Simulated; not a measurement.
# How long does CCSD(T) take for Si2H4O4F2?

Si2H4O4F2 (SMILES O[SiH](O)O[Si](O)(F)F) has 12 atoms, and is taken here as neutral and with spin multiplicity 1. A run at the CCSD(T)/def2-TZVPP level (326 basis functions) needed 26 s, on one NVIDIA H100 GPU and 2 threads of an AMD EPYC 7R13 (Zen 3). Every run below took under a minute.

Neighbour distances: Si–F 1.58 Å, Si–O 1.59 to 1.65 Å, Si–H 1.47 Å, O–H 0.96 Å. Single points, run with an electronic-structure code. Each one ran with one NVIDIA H100 GPU and 2 threads of an AMD EPYC 7R13 (Zen 3).

| Method | Basis | Energy (hartree) | Correlation energy (hartree) | HOMO–LUMO gap (eV) | Dipole (D) | Wall time | Notes |
| --- | --- | --- | --- | --- | --- | --- | --- |
| PBE-D4 | def2-TZVPP (326 functions) | −1081.84602 | – | 6.88 | 2.71 | 5.5 s | also forces |
| r²SCAN-D4 | def2-TZVPP (326 functions) | −1082.38399 | – | 7.92 | 2.78 | 4.5 s | also forces |
| B3LYP-D4 | def2-TZVPP (326 functions) | −1082.70781 | – | 8.80 | 2.78 | 9.5 s | also forces |
| PBE0-D4 | def2-TZVPP (326 functions) | −1081.90401 | – | 9.44 | – | 3.2 s |  |
| ωB97X-V | def2-TZVPP (326 functions) | −1082.38903 | – | 13.90 | – | 9.0 s |  |
| B2PLYP | def2-TZVPP (326 functions) | −1082.13157 | – | – | – | 6.5 s | 16 frozen orbitals |
| MP2 | def2-QZVPP (602 functions) | −1081.09214 | −1.81703 | – | – | 9.5 s | 16 frozen orbitals |
| CCSD(T) | def2-TZVPP (326 functions) | −1080.97112 | −1.74068 | – | – | 26 s | 16 frozen orbitals |

No ratio to PBE-D4/def2-TZVPP is drawn for the higher levels, because of different settings or a GPU on a shared host.

The CCSD(T)/def2-TZVPP run was launched with `dft run in.yaml --threads 2 --pin off --events-out ev --progress --plain --max-ram 32768MiB --backend cuda --devices 0, --max-vram 18GiB`.

Times are wall-clock times, each measured once on a host shared with other jobs, which makes it rough. Other jobs may have used the GPU too. The program was a development build of December 2026, and later builds may differ in speed. Unless noted, its times include a search for a lower state from other starts. Results belong to these settings; their convergence is not shown here.
